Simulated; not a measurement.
# What PBEsol and r²SCAN cost for NbGa30As32

The system is a supercell of composition NbGa30As32 with a charge of +1 per cell. A run at the r²SCAN level (63 atoms, 1×1×1 shifted k mesh) finished in 21 s, on one NVIDIA H100 GPU and 4 threads of an AMD EPYC 7R13 (Zen 3).

Cell: 63 atoms, edges of 11.320 Å, angles of 90°, 23.02 Å³ per atom. Single point with forces, populations and analysis of states, run with an electronic-structure code. Settings: plane waves to 500 eV with PAW; a 1×1×1 shifted k mesh; spin-polarised; symmetry off. r²SCAN took 21 s on one NVIDIA H100 GPU and 4 threads of an AMD EPYC 7R13 (Zen 3). Result: gap 0.38 eV, largest force 0.274 eV/Å, net moment 2.00 μB.

Starting cell: 63 atoms, edges of 11.320 Å, angles of 90°, 23.02 Å³ per atom. Its atoms' positions may differ from those above. Relaxation of the atoms, computed with an electronic-structure code. Further output: populations and fields on a grid. Settings: plane waves to 420 eV with PAW; a 1×1×1 shifted k mesh; spin-polarised; symmetry off. PBEsol took 20 s on one NVIDIA H100 GPU and 4 threads of an AMD EPYC 7R13 (Zen 3). Result: gap 0.17 eV, net moment 2.00 μB.

The r²SCAN run was launched with `dft run in.yaml --threads 4 --pin off --max-ram 42750MiB --runs-dir r --events-out ev --progress --plain --backend cuda --devices 0, --max-vram 37GiB`.

Times are wall-clock times, each measured once on a shared host, where other jobs can slow it. Other jobs may have used the GPU too. The program was a development build of December 2026, and later builds may differ in speed. With spin, its times can include a search for a lower state. Gaps lie between the cell's highest filled and lowest empty level on the k mesh. Results belong to these settings; their convergence is not shown here.
